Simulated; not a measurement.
# C4H7Cl2F: results and run times by method

C4H7Cl2F (SMILES FC(Cl)CCCCl) has 14 atoms, and is taken here as neutral and with spin multiplicity 1. A run at the CCSD(T)/def2-SVP level (141 basis functions) needed 25 s, on 4 threads of an Arm Neoverse V1. Every run below took under a minute.

Neighbour distances: C–Cl 1.79 Å, C–F 1.36 Å, C–C 1.51 to 1.52 Å, C–H 1.10 Å. Single points, run with an electronic-structure code. Each one ran with 4 threads of an Arm Neoverse V1.

| Method | Basis | Energy (hartree) | Correlation energy (hartree) | Wall time | Notes |
| --- | --- | --- | --- | --- | --- |
| MP2 | def2-TZVPP (337 functions) | −1175.42969 | −1.31441 | 9.0 s | 15 frozen orbitals |
| CCSD(T) | def2-SVP (141 functions) | −1174.61624 | −1.11497 | 25 s | 15 frozen orbitals |

No ratio is drawn from the two times, since the runs differ in settings.

Another geometry was used too. Neighbour distances: C–Cl 1.79 Å, C–F 1.36 Å, C–C 1.52 to 1.53 Å, C–H 1.09 to 1.10 Å. Single point, computed with an electronic-structure code. Settings: def2-SVP (141 functions); no search from other starts. r²SCAN-D4 took 1.9 s on 4 threads of an Arm Neoverse V1. Result: energy −1176.21130 hartree.

The CCSD(T)/def2-SVP run was launched with `dft run input.yaml --threads 4 --pin off --max-ram 7830MiB --events-out events.jsonl --progress --plain --runs-dir runs`.

Each time is the wall time of a single run on a host shared with other jobs, which makes it rough. The program was a development build of December 2026, and later builds may differ in speed. Unless noted, its times include a search for a lower state from other starts. Results belong to these settings; their convergence is not shown here.
